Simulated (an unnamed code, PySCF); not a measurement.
How long does CCSD(T) take for Si2NH7O3?

Si2NH7O3 has 13 atoms, and is taken here as neutral and with spin multiplicity 1. A run at the CCSD(T)/def2-TZVP level (240 basis functions) needed 4.1 s in the unnamed code, on one NVIDIA H100 GPU and 2 threads of an AMD EPYC 7R13 (Zen 3), building on an earlier run.

Neighbour distances include: Si–O 1.65 to 1.66 Å, Si–N 1.72 to 1.74 Å, Si–H 1.49 to 1.50 Å, O–H 0.96 Å. Single points, computed with the unnamed code. Settings: no search from other starts.

Method     Basis                      Energy (hartree)  Correlation energy (hartree)  HOMO–LUMO gap (eV)  Wall time  Hardware                                            Notes
PBE-D4     def2-TZVP (240 functions)  −863.38272        –                             5.52                2.9 s      2 threads, AMD EPYC 7R13 (Zen 3)                    started from an earlier run
revPBE-D4  def2-TZVP (240 functions)  −863.79156        –                             5.58                3.0 s      2 threads, AMD EPYC 7R13 (Zen 3)                    started from an earlier run
r²SCAN-D4  def2-TZVP (240 functions)  −863.80164        –                             6.36                5.5 s      2 threads, AMD EPYC 7R13 (Zen 3)                    started from an earlier run
HF         6-31G (76 functions)       −860.90875        –                             14.71               0.55 s     2 threads, AMD EPYC 7R13 (Zen 3)
B3LYP-D4   6-31G (76 functions)       −863.62061        –                             7.36                1.5 s      2 threads, AMD EPYC 7R13 (Zen 3)
PBE0-D4    def2-TZVP (240 functions)  −863.44591        –                             7.79                4.7 s      2 threads, AMD EPYC 7R13 (Zen 3)                    started from an earlier run
B2PLYP     def2-SVP (127 functions)   −862.90785        –                             –                   2.4 s      2 threads, AMD EPYC 7R13 (Zen 3)                    14 frozen orbitals; density fitting
RPA@PBE    def2-TZVP (240 functions)  −863.10590        −1.81859                      –                   7.5 s      2 threads, AMD EPYC 7R13 (Zen 3)                    14 frozen orbitals; started from an earlier run
CCSD(T)    def2-TZVP (240 functions)  −862.59395        −1.22890                      –                   4.1 s      1 × NVIDIA H100 + 2 threads, AMD EPYC 7R13 (Zen 3)  14 frozen orbitals; started from an earlier run

No ratio to PBE-D4/def2-TZVP is drawn for the higher levels, because of different hardware or settings or a start from an earlier run.

Neighbour distances include: Si–O 1.65 to 1.66 Å, Si–N 1.72 to 1.74 Å, Si–H 1.49 to 1.50 Å, O–H 0.96 Å. NMR calculations, computed with PySCF 2.14.0 (with in-house routines). Settings: pcSseg-1 (151 functions); density fitting. Hardware for each run: 1 thread of an Intel Xeon Platinum 8259CL (Cascade Lake).

Method  Mean H shielding (ppm)  HOMO–LUMO gap (eV)  Notes
KT2     28.40                   5.51
PBE0    28.48                   7.94                also field gradients and fields on a grid

The CCSD(T)/def2-TZVP run was launched with:
    dft run in.yaml --threads 2 --pin off --events-out ev --progress --plain --max-ram 20480MiB --backend cuda --devices 0, --max-vram 18GiB

Each time is the wall time of a single run on a shared host, where other jobs can slow it. Other jobs may have used the GPU too. The unnamed code was a development build of December 2026, and later builds may differ in speed. Results belong to these settings; their convergence is not shown here.
